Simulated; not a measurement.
# C6H18MoN4 at 3 levels of theory: results, times and hardware

C6H18MoN4 has 29 atoms, and is taken here with a charge of −1 and with spin multiplicity 2. A run at the PBE0-D4/def2-TZVP level (458 basis functions) took 20 s, on one NVIDIA H100 GPU and 2 threads of an AMD EPYC 7R13 (Zen 3).

Neighbour distances: Mo–N 1.65 to 1.98 Å, C–N 1.45 to 1.46 Å, C–H 1.11 to 1.12 Å. Single points, run with an electronic-structure code. Settings: def2-TZVP (458 functions); unrestricted; no search from other starts; density fitting; core potential. Hardware for each run: one NVIDIA H100 GPU and 2 threads of an AMD EPYC 7R13 (Zen 3).

| Method | Energy (hartree) | Wall time | Notes |
| --- | --- | --- | --- |
| PBE-D4 | −526.38520 | 21 s | started from an earlier run |
| revPBE-D4 | −526.92538 | 19 s | started from an earlier run |
| PBE0-D4 | −526.36061 | 20 s |  |

No ratio to PBE-D4 is drawn for PBE0-D4, since the runs differ in settings. The highest filled level lies above zero in at least one run, where the extra charge is then held only by the finite basis.

The PBE0-D4 run was launched with `dft run in.yaml --threads 2 --pin off --events-out ev --progress --plain --max-ram 32768MiB --backend cuda --devices 0, --max-vram 18GiB`.

Times are wall-clock times, each measured once on a shared host, where other jobs can slow it. Other jobs may have used the GPU too. The times of the program are those of a development build of December 2026. The results hold for the settings shown, and need not be converged.
